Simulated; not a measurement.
# GaAlH3Br: results and run times by method

GaAlH3Br has 6 atoms, and is taken here as neutral and with spin multiplicity 1. A run at the r²SCAN-D4/def2-SVP level (97 basis functions) needed 1.6 s, on 2 threads of an Arm Neoverse V2. Every run below took under ten seconds.

Neighbour distances: Ga–Br 2.72 Å, Al–Br 2.38 Å, Ga–Al 2.84 Å, Al–H 1.54 to 1.64 Å. Single points, computed with an electronic-structure code. Each one ran with 2 threads of an Arm Neoverse V2.

| Method | Basis | Energy (hartree) | Wall time | Notes |
| --- | --- | --- | --- | --- |
| r²SCAN-D4 | def2-SVP (97 functions) | −4742.61450 | 1.6 s | no search from other starts |
| HF | STO-3G (48 functions) | −4686.27136 | 1.2 s |  |

No ratio is drawn from the two times, since the runs differ in settings.

The r²SCAN-D4/def2-SVP run was launched with `dft run input.yaml --threads 2 --pin off --max-ram 4350MiB --events-out events.jsonl --progress --plain --runs-dir runs`.

Each time is the wall time of a single run on a host shared with other jobs, which makes it rough. The times of the program are those of a development build of December 2026. Unless noted, its times include a search for a lower state from other starts. Results belong to these settings; their convergence is not shown here.
